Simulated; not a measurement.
# Timings for C2H4FMg: r²SCAN, CCSD(T) and more

C2H4FMg has 8 atoms, and is taken here with a charge of +1 and with spin multiplicity 1. A run at the CCSD(T)/def2-TZVP level (149 basis functions) finished in 1.7 min, on 1 thread of an Intel Xeon at 2.5 GHz (Skylake/Cascade Lake). Every run below took under five minutes.

Neighbour distances: Mg–F 1.73 Å, Mg–C 2.51 Å, C–C 1.35 Å, C–H 1.10 Å. Single points, run with an electronic-structure code. Each one ran with 1 thread of an Intel Xeon at 2.5 GHz (Skylake/Cascade Lake).
- PBE0 (def2-TZVPD, 185 functions; also forces): 15 s; energy −378.09023 hartree, HOMO–LUMO gap 6.58 eV
- CCSD(T) (def2-TZVP, 149 functions; 4 frozen orbitals): 1.7 min; energy −377.80187 hartree, correlation energy −0.81061 hartree

No cost ratio is given, since the runs differ in settings.

Another geometry was used too. Neighbour distances: Mg–F 1.70 Å, Mg–C 2.38 Å, C–C 1.36 Å, C–H 1.09 to 1.10 Å. Single point, run with an electronic-structure code. Settings: def2-SVP (80 functions); no search from other starts. r²SCAN-D4 took 4.5 s on 1 thread of an Intel Xeon at 2.5 GHz (Skylake/Cascade Lake). Result: energy −377.97399 hartree.

The CCSD(T)/def2-TZVP run was launched with `dft run input.yaml --threads 1 --pin off --max-ram 2610MiB --events-out events.jsonl --progress --plain --runs-dir runs`.

Each time is the wall time of a single run on a shared host, where other jobs can slow it. The times of the program are those of a development build of December 2026. Unless noted, its times include a search for a lower state from other starts. The results hold for the settings shown, and need not be converged.
